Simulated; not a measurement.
# The cost of calculations on Si6Cl6

Si6Cl6 has 12 atoms, and is taken here with a charge of +1 and with spin multiplicity 2. A run at the PBE0-D4/def2-SVP level (216 basis functions) needed 15 s, on 4 threads of an Arm Neoverse V2, building on an earlier run. Every run below took under a minute.

Neighbour distances: Si–Cl 2.02 to 2.04 Å, Si–Si 2.33 to 2.40 Å. Single points, run with an electronic-structure code. Settings: def2-SVP (216 functions); unrestricted; no search from other starts; started from an earlier run. Each one ran with 4 threads of an Arm Neoverse V2.
- PBE-D4: 10 s; energy −4494.78476 hartree
- PBE0-D4: 15 s; energy −4495.14842 hartree

No ratio is drawn from the two times, because of a start from an earlier run.

The PBE0-D4 run was launched with `dft run in.yaml --threads 4 --pin off --events-out ev --progress --plain --max-ram 6963MiB`.

Each time is the wall time of a single run on a shared host, where other jobs can slow it. The program was a development build of December 2026, and later builds may differ in speed. The results hold for the settings shown, and need not be converged.
